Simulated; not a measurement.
# How long does r²SCAN take for Li2AlO?

The system is a crystal of composition Li2AlO. A run at the r²SCAN level (8 atoms, 12×12×4 k mesh) finished in 15 s, on 1 thread of an Intel Xeon Platinum 8488C (Sapphire Rapids). Every run below took under a minute.

Cell: 8 atoms, space group P-3m1, edges of 3.042, 3.042 and 12.370 Å, angles of 90°, 90° and 120°, 12.39 Å³ per atom. Single points with forces and stress, computed with an electronic-structure code. Settings: no spin polarisation. Each run used 1 thread of an Intel Xeon Platinum 8488C (Sapphire Rapids).

| Method | Basis | k mesh | Gap (eV) | Pressure (GPa) | Largest force (eV/Å) | Wall time |
| --- | --- | --- | --- | --- | --- | --- |
| PBE | PAW, 420 eV | 12×12×2 | none | 0.1 | 0.029 | 3.8 s |
| r²SCAN | PAW, 500 eV | 12×12×4 | none | −2.0 | 0.133 | 15 s |

No cost ratio is given, since the runs differ in settings.

The r²SCAN run was launched with `dft run input.yaml --threads 1 --pin off --max-ram 2560MiB --backend cpu --events-out ev --progress --plain --runs-dir out`.

Each time is the wall time of a single run on a host shared with other jobs, which makes it rough. The program was a development build of December 2026, and later builds may differ in speed. The results hold for the settings shown, and need not be converged.
